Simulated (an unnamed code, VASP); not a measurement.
# HfO2 at 2 levels of theory: results, times and hardware

The system is a periodic cell of composition HfO2. A run at the r²SCAN level (24 atoms, 2×2×2 k mesh) took 20 min in VASP, with 1 MPI rank on an Intel Xeon.

Cell: 24 atoms, space group Fm-3m, edges of 7.208 Å, angles of 60°, 11.04 Å³ per atom. Single point with forces and stress, run with the unnamed code. Settings: plane waves to 420 eV with PAW; a 4×4×4 k mesh; no spin polarisation. PBE result: gap 3.75 eV, pressure 0.1 GPa.

Another cell: 24 atoms, space group P1, edges of 7.154 Å, angles of 60°, 10.79 Å³ per atom. Single point with forces and stress, run with VASP 6.6.1. Settings: plane waves to 580 eV with PAW (Hf_pv, O); a 2×2×2 k mesh; no spin polarisation. r²SCAN took 20 min with 1 MPI rank on an Intel Xeon. Result: gap 4.03 eV, pressure 0.1 GPa, largest force 2.758 eV/Å.

The forces show that the atoms are well away from equilibrium. The time of r²SCAN includes a first step with PBE, which took 4.9 min.

Each step of the r²SCAN run was launched with `mpirun -np 1 vasp_std > vasp.out`.

Times are wall-clock times, each measured once on a host shared with other jobs, which makes it rough. Gaps are read on the k mesh, which can miss the band edges. The results hold for the settings shown, and need not be converged.
